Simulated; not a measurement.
# Timings for C2H6AlFS: PBE, CCSD(T) and more

C2H6AlFS (SMILES C[S][AlH][CH2]F) has 11 atoms, and is taken here as neutral and with spin multiplicity 1. A run at the CCSD(T)/def2-TZVPP level (261 basis functions) finished in 2.4 min, on 4 threads of an Arm Neoverse V2. Every run below took under five minutes.

Neighbour distances include: Al–S 2.16 Å, C–S 1.82 Å, Al–C 1.99 Å, C–F 1.40 Å. Single points, run with an electronic-structure code. Each run used 4 threads of an Arm Neoverse V2.

| Method | Basis | Energy (hartree) | Correlation energy (hartree) | HOMO–LUMO gap (eV) | Dipole (D) | Wall time | Notes |
| --- | --- | --- | --- | --- | --- | --- | --- |
| PBE-D4 | def2-TZVPP (261 functions) | −819.89277 | – | 4.30 | 0.94 | 2.4 s | also forces |
| r²SCAN-D4 | def2-TZVPP (261 functions) | −820.25726 | – | 4.85 | 0.99 | 4.9 s | also forces |
| PBE0-D4 | def2-TZVPP (261 functions) | −819.96030 | – | 6.18 | – | 3.2 s |  |
| ωB97M-V | def2-TZVPP (261 functions) | −820.29035 | – | 9.96 | 0.99 | 11 s | also forces |
| ωB97X-V | def2-TZVPP (261 functions) | −820.24537 | – | 10.37 | – | 8.0 s |  |
| B2PLYP | def2-TZVPP (261 functions) | −820.02770 | – | – | – | 5.5 s | 13 frozen orbitals |
| MP2 | def2-QZVPP (491 functions) | −819.17522 | −0.91778 | – | – | 19 s | 13 frozen orbitals |
| CCSD(T) | def2-TZVPP (261 functions) | −819.16463 | −0.93350 | – | – | 2.4 min | 13 frozen orbitals |

On like hardware and at like settings, r²SCAN-D4/def2-TZVPP took about 2.0 times as long as PBE-D4/def2-TZVPP, and ωB97M-V/def2-TZVPP about 4.6 times. No ratio to PBE-D4/def2-TZVPP is drawn for the other higher levels, since the runs differ in settings.

The CCSD(T)/def2-TZVPP run was launched with `dft run in.yaml --threads 4 --pin off --events-out ev --progress --plain --max-ram 10444MiB`.

Times are wall-clock times, each measured once on a host shared with other jobs, which makes it rough. The program was a development build of December 2026, and later builds may differ in speed. Unless noted, its times include a search for a lower state from other starts. The results hold for the settings shown, and need not be converged.
